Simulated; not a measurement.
C3K at 4 levels of theory: results, times and hardware

C3K has 4 atoms, and is taken here as neutral and with spin multiplicity 2. A geometry optimisation at the B2PLYP/def2-TZVPP level (126 basis functions) took 73 s, on 2 threads of an AMD EPYC 9R45 (Zen 5). Every run below took under five minutes.

Neighbour distances at the start: K–C 2.61 Å, C–C 1.28 to 1.31 Å. Geometry optimisations, run with an electronic-structure code. Settings: def2-TZVPP (126 functions); unrestricted. Each run used 2 threads of an AMD EPYC 9R45 (Zen 5).

Method     Energy (hartree)  Dipole (D)  Wall time  Notes
PBE-D4     −713.71010        14.31       75 s
r²SCAN-D4  −713.97010        14.77       2.9 min
B3LYP-D4   −714.09765        14.58       90 s
B2PLYP     −713.82883        –           73 s       8 frozen orbitals

No ratio to PBE-D4 is drawn for r²SCAN-D4, B3LYP-D4 or B2PLYP, because of possibly different numbers of steps.

The B2PLYP run was launched with:
    dft run input.yaml --threads 2 --pin off --max-ram 5120MiB --backend cpu --events-out ev --progress --plain --runs-dir out

Times are wall-clock times, each measured once on a host shared with other jobs, which makes it rough. The program was a development build of December 2026, and later builds may differ in speed. Unless noted, its times include a search for a lower state from other starts. Results belong to these settings; their convergence is not shown here.
